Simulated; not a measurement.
# GaSiNH6 at 2 levels of theory: results, times and hardware

GaSiNH6 (SMILES [NH2][GaH][SiH3]) has 9 atoms, and is taken here as neutral and with spin multiplicity 3, which need not be its ground state. A run at the PBE0/def2-TZVPD level (188 basis functions) needed 72 s, on 2 threads of an AMD EPYC (Zen 3).

Neighbour distances include: Ga–Si 2.39 Å, Ga–N 1.81 Å, Ga–H 1.56 Å, Si–H 1.50 Å. Single point, run with an electronic-structure code. Settings: def2-TZVPD (188 functions); unrestricted. PBE0 took 72 s on 2 threads of an AMD EPYC (Zen 3). Result: energy −2272.14489 hartree.

Another geometry was used too. Neighbour distances include: Ga–Si 2.39 Å, Ga–N 1.82 Å, Ga–H 1.60 Å, Si–H 1.47 to 1.48 Å. Single point, computed with an electronic-structure code. Settings: def2-SVP (94 functions); unrestricted; no search from other starts. r²SCAN-D4 took 9.6 s on 2 threads of an AMD EPYC (Zen 3). Result: energy −2272.11070 hartree.

The PBE0/def2-TZVPD run was launched with `dft run input.yaml --threads 2 --pin off --max-ram 4350MiB --events-out events.jsonl --progress --plain --runs-dir runs`.

Times are wall-clock times, each measured once on a host shared with other jobs, which makes it rough. The times of the program are those of a development build of December 2026. Unless noted, its times include a search for a lower state from other starts. Results belong to these settings; their convergence is not shown here.
